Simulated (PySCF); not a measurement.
# CH6N2OSi at 2 levels of theory: results, times and hardware

CH6N2OSi (SMILES N[SiH2]NC=O) has 11 atoms, and is taken here as neutral and with spin multiplicity 1. A run at the G₀W₀@SVWN5/def2-SVPD level (155 basis functions) took 71 s in PySCF, on 1 thread of an Intel Xeon at 2.5 GHz (Skylake/Cascade Lake). Every run below took under five minutes.

Neighbour distances include: Si–N 1.71 to 1.78 Å, C–O 1.21 Å, C–N 1.34 Å, Si–H 1.46 Å. Single points, computed with PySCF 2.14.0.

| Method | Basis | Energy (hartree) | HOMO–LUMO gap (eV) | Dipole (D) | Wall time | Hardware |
| --- | --- | --- | --- | --- | --- | --- |
| TPSSh | cc-pVDZ (104 functions) | −516.02461 | 6.25 | 2.91 | 72 s | 1 thread, Intel Xeon Platinum 8488C (Sapphire Rapids) |
| G₀W₀@SVWN5 | def2-SVPD (155 functions) | – | 10.75 | – | 71 s | 1 thread, Intel Xeon at 2.5 GHz (Skylake/Cascade Lake) |

No ratio is drawn from the two times, since the runs differ in hardware and settings. The GW gap is that between quasiparticle levels.

The G₀W₀@SVWN5/def2-SVPD run was launched with `OMP_NUM_THREADS=1 python calc.py`.

Each time is the wall time of a single run on a shared host, where other jobs can slow it. The results hold for the settings shown, and need not be converged.
